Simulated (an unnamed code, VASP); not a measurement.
# What HSE06 cost for Al3Si13C13N3

The system is an interface cell of composition Al3Si13C13N3. A run at the HSE06 level (32 atoms, 4×3×1 k mesh) took 83 s in the unnamed code, on 7 threads of an Arm Neoverse V2.

Cell: 32 atoms, edges of 3.081, 4.357 and 24.671 Å, angles of 90°. Single points with forces, populations and analysis of states, run with the unnamed code. Settings: a 4×3×1 k mesh; no spin polarisation. Each one ran with 7 threads of an Arm Neoverse V2.
- r²SCAN (plane waves to 500 eV with PAW): 7.8 s; gap 1.71 eV, largest force 0.043 eV/Å
- HSE06 (plane waves to 420 eV with PAW): 83 s; gap 2.22 eV, largest force 0.049 eV/Å

No ratio is drawn from the two times, since the runs differ in settings.

The cell is the same as above. Single points with forces and stress, run with VASP 6.6.1. Settings: no spin polarisation. Each run used 1 MPI rank on an AMD EPYC (Zen 5).
- PBEsol (plane waves to 520 eV with PAW (Al, C, N, Si); 6×4×1 mesh): gap 1.21 eV, largest force 0.013 eV/Å
- r²SCAN (plane waves to 580 eV with PAW (Al, C, N, Si); 4×3×1 mesh): gap 1.72 eV, largest force 0.049 eV/Å

r²SCAN includes a first step with PBE.

Each step of the r²SCAN (VASP) run was launched with `mpirun -np 1 vasp_std > vasp.out`.

Each time is the wall time of a single run on a shared host, where other jobs can slow it. The unnamed code was a development build of December 2026, and later builds may differ in speed. Gaps lie between the cell's highest filled and lowest empty level on the k mesh. Results belong to these settings; their convergence is not shown here.
